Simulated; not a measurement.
# Zr3Zn: results and run times by method

The system is a crystal of composition Zr3Zn. A relaxation of cell and atoms at the r²SCAN level (4 atoms, 10×10×10 k mesh) took 66 s, on 1 thread of an Arm Neoverse V2. Every run below took under five minutes.

Starting cell: 4 atoms, space group Pm-3m, edges of 4.334 Å, angles of 90°, 20.36 Å³ per atom. Relaxations of cell and atoms, run with an electronic-structure code. Settings: a 10×10×10 k mesh; no spin polarisation.
- PBE (plane waves to 420 eV with PAW): 58 s on 1 thread of an Arm Neoverse N1; relaxed volume 20.61 Å³/atom, no gap
- r²SCAN (plane waves to 500 eV with PAW): 66 s on 1 thread of an Arm Neoverse V2; relaxed volume 20.48 Å³/atom, no gap

No cost ratio is given, since the runs differ in hardware and settings.

The r²SCAN run was launched with `dft run input.yaml --threads 1 --pin off --max-ram 2560MiB --backend cpu --events-out ev --progress --plain --runs-dir out`.

Each time is the wall time of a single run on a host shared with other jobs, which makes it rough. The times of the program are those of a development build of December 2026. Results belong to these settings; their convergence is not shown here.
